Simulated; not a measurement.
Timings for CH4NSi: PBE, CCSD(T) and more

CH4NSi has 7 atoms, and is taken here as neutral and with spin multiplicity 2. A run at the CCSD(T)/def2-TZVPP level (160 basis functions) took 1.8 min, on 2 threads of an Arm Neoverse N1.

Neighbour distances include: Si–N 1.75 Å, Si–C 1.79 Å, C–N 1.41 Å, Si–H 1.48 Å. Single points, computed with an electronic-structure code. Settings: def2-TZVPP (160 functions); unrestricted. Each one ran with 2 threads of an Arm Neoverse N1.

Method     Energy (hartree)  Correlation energy (hartree)  Wall time  Notes
PBE-D4     −384.44011        –                             3.9 s
r²SCAN-D4  −384.62629        –                             8.5 s
B3LYP-D4   −384.73547        –                             5.5 s
PBE0-D4    −384.47330        –                             4.8 s
ωB97M-V    −384.63903        –                             17 s
CCSD(T)    −384.05818        −0.52384                      1.8 min    7 frozen orbitals

No ratio to PBE-D4 is drawn for the higher levels, because of different settings or searches for a lower state.

The CCSD(T) run was launched with:
    dft run in.yaml --threads 2 --pin off --events-out ev --progress --plain --max-ram 4352MiB

Each time is the wall time of a single run on a shared host, where other jobs can slow it. The times of the program are those of a development build of December 2026. Unless noted, its times include a search for a lower state from other starts. The results hold for the settings shown, and need not be converged.
